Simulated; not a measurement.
What HF and r²SCAN cost for CBFS

CBFS (SMILES FC1=BS1) has 4 atoms, and is taken here as neutral and with spin multiplicity 3, which need not be its ground state. A run at the r²SCAN-D4/def2-SVP level (60 basis functions) finished in 1.8 s, on 2 threads of an Arm Neoverse V1.

Neighbour distances: C–S 1.80 Å, B–S 1.87 Å, C–F 1.31 Å, B–C 1.41 Å. Single points, computed with an electronic-structure code. Settings: unrestricted. Hardware for each run: 2 threads of an Arm Neoverse V1.

Method     Basis                    Energy (hartree)  Wall time  Notes
r²SCAN-D4  def2-SVP (60 functions)  −560.49488        1.8 s      no search from other starts
HF         STO-3G (24 functions)    −552.84136        0.12 s

No cost ratio is given, since the runs differ in settings.

The r²SCAN-D4/def2-SVP run was launched with:
    dft run input.yaml --threads 2 --pin off --max-ram 4350MiB --events-out events.jsonl --progress --plain --runs-dir runs

Times are wall-clock times, each measured once on a shared host, where other jobs can slow it. The times of the program are those of a development build of December 2026. Unless noted, its times include a search for a lower state from other starts. Results belong to these settings; their convergence is not shown here.
